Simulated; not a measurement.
# C4Ge at 8 levels of theory: results, times and hardware

C4Ge has 5 atoms, and is taken here with a charge of +1 and with spin multiplicity 2. A run at the CCSD(T)/def2-TZVPP level (172 basis functions) needed 46 s, on 4 threads of an Intel Xeon 6975P-C (Granite Rapids), building on an earlier run. Every run below took under a minute.

Neighbour distances: Ge–C 1.92 Å, C–C 1.42 to 1.51 Å. Single points, computed with an electronic-structure code. Settings: unrestricted; no search from other starts. Each one ran with 4 threads of an Intel Xeon 6975P-C (Granite Rapids).

| Method | Basis | Energy (hartree) | Correlation energy (hartree) | Wall time | Notes |
| --- | --- | --- | --- | --- | --- |
| PBE-D4 | def2-TZVP (172 functions) | −2228.38211 | – | 1.4 s | started from an earlier run; also forces |
| r²SCAN-D4 | def2-TZVP (172 functions) | −2228.77245 | – | 2.5 s | started from an earlier run |
| HF | STO-3G (38 functions) | −2200.77281 | – | 0.25 s |  |
| BHLYP-D4 | def2-TZVP (172 functions) | −2228.75726 | – | 3.1 s | started from an earlier run |
| PBE0-D4 | def2-TZVP (172 functions) | −2228.42279 | – | 2.2 s | started from an earlier run |
| r²SCANh-D4 | def2-TZVP (172 functions) | −2228.75197 | – | 3.2 s | started from an earlier run |
| MP2 | def2-TZVP (172 functions) | −2227.06293 | −0.74436 | 2.7 s | 13 frozen orbitals; started from an earlier run |
| CCSD(T) | def2-TZVPP (172 functions) | −2227.12255 | −0.80397 | 46 s | 13 frozen orbitals; started from an earlier run |

No ratio to PBE-D4/def2-TZVP is drawn for the higher levels, since the runs differ in settings. ⟨S²⟩ of the unrestricted determinant reaches 1.29, against 0.75 for a pure spin state.

The CCSD(T)/def2-TZVPP run was launched with `dft run in.yaml --threads 4 --pin off --events-out ev --progress --plain --max-ram 4787MiB`.

Each time is the wall time of a single run on a host shared with other jobs, which makes it rough. The times of the program are those of a development build of December 2026. The results hold for the settings shown, and need not be converged.
